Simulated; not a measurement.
# What PBE and PBE0 cost for B9P9H24

B9P9H24 has 42 atoms, and is taken here as neutral and with spin multiplicity 1. A run at the PBE0-D4/def2-TZVP level (756 basis functions) took 5.5 s, on one NVIDIA H100 GPU and 2 threads of an AMD EPYC 7R13 (Zen 3), building on an earlier run.

Neighbour distances: B–P 1.95 to 1.99 Å, P–H 1.43 Å, B–H 1.22 Å. Single points, computed with an electronic-structure code. Settings: def2-TZVP (756 functions); no search from other starts; density fitting; started from an earlier run. Hardware for each run: one NVIDIA H100 GPU and 2 threads of an AMD EPYC 7R13 (Zen 3).
- PBE-D4: 7.5 s; energy −3309.01675 hartree, HOMO–LUMO gap 4.15 eV
- r²SCAN-D4 (also forces): 9.0 s; energy −3310.40310 hartree, HOMO–LUMO gap 4.58 eV, dipole 4.27 D
- PBE0-D4: 5.5 s; energy −3309.37009 hartree, HOMO–LUMO gap 5.97 eV

No ratio to PBE-D4 is drawn for r²SCAN-D4 or PBE0-D4, because of different settings or a start from an earlier run.

The PBE0-D4 run was launched with `dft run in.yaml --threads 2 --pin off --events-out ev --progress --plain --max-ram 22528MiB --backend cuda --devices 0, --max-vram 18GiB`.

Times are wall-clock times, each measured once on a shared host, where other jobs can slow it. Other jobs may have used the GPU too. The program was a development build of December 2026, and later builds may differ in speed. Results belong to these settings; their convergence is not shown here.
